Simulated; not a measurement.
# The cost of calculations on TiCl4

TiCl4 (SMILES [Cl][Ti]([Cl])([Cl])[Cl]) has 5 atoms, and is taken here as neutral and with spin multiplicity 3, which need not be its ground state. A run at the MP2/cc-pVDZ level (115 basis functions) took 8.7 min, on 1 thread of an Arm Neoverse V2.

Neighbour distances: Ti–Cl 2.16 Å. Single points, computed with an electronic-structure code. Settings: unrestricted. Each one ran with 1 thread of an Arm Neoverse V2.

| Method | Basis | Energy (hartree) | Correlation energy (hartree) | Wall time | Notes |
| --- | --- | --- | --- | --- | --- |
| PBE | cc-pVDZ (115 functions) | −2689.48313 | – | 6.3 min |  |
| revPBE | cc-pVDZ (115 functions) | −2690.01208 | – | 6.1 min |  |
| HF | cc-pVDZ (115 functions) | −2686.59465 | – | 5.9 min |  |
| B3LYP | 6-31G* (112 functions) | −2690.34238 | – | 3.3 min |  |
| PBE0 | cc-pVDZ (115 functions) | −2689.63534 | – | 10 min |  |
| MP2 | cc-pVDZ (115 functions) | −2687.38960 | −0.79495 | 8.7 min | 25 frozen orbitals |

No ratio to PBE/cc-pVDZ is drawn for B3LYP/6-31G*, PBE0/cc-pVDZ or MP2/cc-pVDZ, because of different settings or searches for a lower state.

The MP2/cc-pVDZ run was launched with `dft run molecule.yaml --threads 1 --pin off --max-ram 3480MiB --events-out events.jsonl --progress --plain --runs-dir runs`.

Each time is the wall time of a single run on a host shared with other jobs, which makes it rough. The times of the program are those of a development build of December 2026. Unless noted, its times include a search for a lower state from other starts. The results hold for the settings shown, and need not be converged.
